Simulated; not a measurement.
What MP2 and CCSD(T) cost for CH5AlSeSn

CH5AlSeSn has 9 atoms, and is taken here as neutral and with spin multiplicity 1. A run at the CCSD(T)/def2-SVP level (115 basis functions) finished in 25 s, on 2 threads of an Arm Neoverse V1. Every run below took under a minute.

Neighbour distances include: Sn–Se 2.48 Å, Al–Sn 3.02 Å, Sn–C 2.42 Å, Al–Se 2.43 Å. Single points, run with an electronic-structure code. Settings: core potential. Each one ran with 2 threads of an Arm Neoverse V1.

Method   Basis                       Energy (hartree)  Correlation energy (hartree)  Wall time  Notes
MP2      def2-TZVPP (241 functions)  −2896.82669       −0.85411                      14 s       19 frozen orbitals
CCSD(T)  def2-SVP (115 functions)    −2896.14723       −0.61036                      25 s       19 frozen orbitals

No ratio is drawn from the two times, since the runs differ in settings.

The CCSD(T)/def2-SVP run was launched with:
    dft run input.yaml --threads 2 --pin off --max-ram 4350MiB --events-out events.jsonl --progress --plain --runs-dir runs

Each time is the wall time of a single run on a shared host, where other jobs can slow it. The times of the program are those of a development build of December 2026. Unless noted, its times include a search for a lower state from other starts. Results belong to these settings; their convergence is not shown here.
